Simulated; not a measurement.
# The cost of calculations on TaHO

TaHO has 3 atoms, and is taken here with a charge of +1 and with spin multiplicity 4, which need not be its ground state. A run at the CCSDT(Q)/def2-TZVPP level (101 basis functions) finished in 43 s, on one NVIDIA H100 GPU and 2 threads of an AMD EPYC 7R13 (Zen 3). Every run below took under a minute.

Neighbour distances: Ta–O 1.70 Å, Ta–H 1.78 Å. Single points, computed with an electronic-structure code. Settings: unrestricted; core potential.

| Method | Basis | Energy (hartree) | Correlation energy (hartree) | Wall time | Hardware | Notes |
| --- | --- | --- | --- | --- | --- | --- |
| PBE | def2-TZVPP (101 functions) | −132.39399 | – | 10 s | 1 × NVIDIA H100 + 2 threads, AMD EPYC 7R13 (Zen 3) |  |
| B97M-V | def2-TZVPP (101 functions) | −132.40168 | – | 10 s | 1 × NVIDIA H100 + 2 threads, AMD EPYC 7R13 (Zen 3) |  |
| r²SCAN | def2-TZVPP (101 functions) | −132.43254 | – | 6.5 s | 1 × NVIDIA H100 + 2 threads, AMD EPYC 7R13 (Zen 3) |  |
| HF | def2-TZVPP (101 functions) | −131.49394 | – | 9.5 s | 1 thread, AMD EPYC 7R13 (Zen 3) |  |
| B3LYP | def2-TZVPP (101 functions) | −132.44728 | – | 6.0 s | 1 × NVIDIA H100 + 2 threads, AMD EPYC 7R13 (Zen 3) |  |
| PBE0 | def2-TZVPP (101 functions) | −132.33997 | – | 6.0 s | 1 × NVIDIA H100 + 2 threads, AMD EPYC 7R13 (Zen 3) |  |
| ωB97M-V | def2-TZVPP (101 functions) | −132.30988 | – | 6.0 s | 1 × NVIDIA H100 + 2 threads, AMD EPYC 7R13 (Zen 3) |  |
| B2PLYP | def2-TZVPP (101 functions) | −132.20922 | – | 3.4 s | 1 × NVIDIA H100 + 2 threads, AMD EPYC 7R13 (Zen 3) | 5 frozen orbitals |
| MP2 | def2-SVP (51 functions) | −131.78832 | −0.42046 | 1.1 s | 1 thread, AMD EPYC | no frozen orbitals; no search from other starts |
| RPA@PBE | def2-TZVPP (101 functions) | −132.00527 | −0.56667 | 4.8 s | 1 × NVIDIA H100 + 2 threads, AMD EPYC 7R13 (Zen 3) | 5 frozen orbitals |
| CCSD(T) | def2-TZVPP (101 functions) | −131.84557 | −0.36270 | 29 s | 1 × NVIDIA H100 + 2 threads, AMD EPYC 7R13 (Zen 3) | 5 frozen orbitals |
| CCSD(T) | def2-QZVPP (168 functions) | −131.87136 | −0.38346 | 21 s | 1 × NVIDIA H100 + 2 threads, AMD EPYC 7R13 (Zen 3) | 5 frozen orbitals |
| CCSDT(Q) | def2-TZVPP (101 functions) | −131.84805 | −0.36517 | 43 s | 1 × NVIDIA H100 + 2 threads, AMD EPYC 7R13 (Zen 3) | 5 frozen orbitals |

No ratio to PBE/def2-TZVPP is drawn for the higher levels, because of different hardware or settings or searches for a lower state. Some correlated runs don't start from the lowest Hartree–Fock determinant. CCSDT(Q)/def2-TZVPP lies 2.48 millihartree below CCSD(T)/def2-TZVPP. The T1 diagnostic reaches 0.053, so coupled cluster is less dependable here than usual.

The CCSDT(Q)/def2-TZVPP run was launched with `dft run in.yaml --threads 2 --pin off --events-out ev --progress --plain --max-ram 24576MiB --backend cuda --devices 0, --max-vram 18GiB`.

Each time is the wall time of a single run on a shared host, where other jobs can slow it. Other jobs may have used the GPU too. The program was a development build of December 2026, and later builds may differ in speed. Unless noted, its times include a search for a lower state from other starts. The results hold for the settings shown, and need not be converged.
